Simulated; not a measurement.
# How long does HSE06 take for C4H8O3?

C4H8O3 has 15 atoms, and is taken here with a charge of −1 and with spin multiplicity 2. A run at the HSE06-D4/ANO-RCC-VTZP level (322 basis functions) needed 68 s, on 4 threads of an Arm Neoverse V2. Every run below took under five minutes.

Neighbour distances: C–O 1.21 to 1.43 Å, C–C 1.51 to 1.52 Å, O–H 0.97 Å, C–H 1.09 to 1.10 Å. Single point with forces, run with an electronic-structure code. Settings: ANO-RCC-VTZP (322 functions); unrestricted. HSE06-D4 took 68 s on 4 threads of an Arm Neoverse V2. Result: energy −382.84841 hartree.

Another geometry was used too. Neighbour distances: C–O 1.11 to 1.31 Å, C–C 1.39 to 1.40 Å, O–H 0.89 Å, C–H 1.00 to 1.01 Å. The geometry need not be a minimum. Single point, run with an electronic-structure code. Settings: aug-cc-pVTZ (506 functions); unrestricted. B3LYP5 took 3.1 min on 4 threads of an Arm Neoverse V2. Result: energy −382.71641 hartree.

The HSE06-D4/ANO-RCC-VTZP run was launched with `dft run in.yaml --threads 4 --pin off --events-out ev --progress --plain --max-ram 11315MiB`.

Each time is the wall time of a single run on a host shared with other jobs, which makes it rough. The program was a development build of December 2026, and later builds may differ in speed. Unless noted, its times include a search for a lower state from other starts. Results belong to these settings; their convergence is not shown here.
